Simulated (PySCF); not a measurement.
# How long does PBE0 take for C7H8FOP?

C7H8FOP (SMILES C=Cc1c(OC)c[pH]c1F) has 18 atoms, and is taken here as neutral and with spin multiplicity 1. An NMR calculation at the PBE0/pcSseg-1 level (217 basis functions) needed 35 s in PySCF, on 1 thread of an Arm Neoverse V2. Every run below took under a minute.

Neighbour distances include: C–P 1.80 to 1.82 Å, C–F 1.33 Å, C–O 1.34 to 1.40 Å, C–C 1.34 to 1.47 Å. NMR calculations, computed with PySCF 2.14.0 (with in-house routines). Settings: pcSseg-1 (217 functions); density fitting. Each one ran with 1 thread of an Arm Neoverse V2.
- PBE: 45 s; mean C shielding 57.5 ppm, mean H shielding 26.30 ppm, HOMO–LUMO gap 3.00 eV
- PBE0 (continuum solvent, dimethylsulfoxide): 35 s; mean C shielding 59.8 ppm, mean H shielding 26.12 ppm, HOMO–LUMO gap 4.84 eV

No ratio is drawn from the two times, since the runs differ in settings.

Times are wall-clock times, each measured once on a shared host, where other jobs can slow it. Results belong to these settings; their convergence is not shown here.
